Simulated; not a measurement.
# What PBE and r²SCAN cost for RhSnO3

The system is a crystal of composition RhSnO3. A run at the r²SCAN level (5 atoms, 8×8×8 k mesh) needed 15 s, on 1 thread of an Intel Xeon at 2.5 GHz (Skylake/Cascade Lake).

Cell: 5 atoms, space group Pm-3m, edges of 3.961 Å, angles of 90°, 12.43 Å³ per atom. Single points with forces and stress, run with an electronic-structure code. Settings: an 8×8×8 k mesh; no spin polarisation. Each run used 1 thread of an Intel Xeon at 2.5 GHz (Skylake/Cascade Lake).
- PBE (plane waves to 420 eV with PAW; also bands on a path, DOS, Bader charges, populations and fields on a grid): 1.7 min; no gap, pressure 0.0 GPa
- r²SCAN (plane waves to 500 eV with PAW): 15 s; no gap, pressure −5.2 GPa

No ratio is drawn from the two times, since the runs differ in settings.

The r²SCAN run was launched with `dft run input.yaml --threads 1 --pin off --max-ram 2560MiB --backend cpu --events-out ev --progress --plain --runs-dir out`.

Each time is the wall time of a single run on a shared host, where other jobs can slow it. The program was a development build of December 2026, and later builds may differ in speed. Results belong to these settings; their convergence is not shown here.
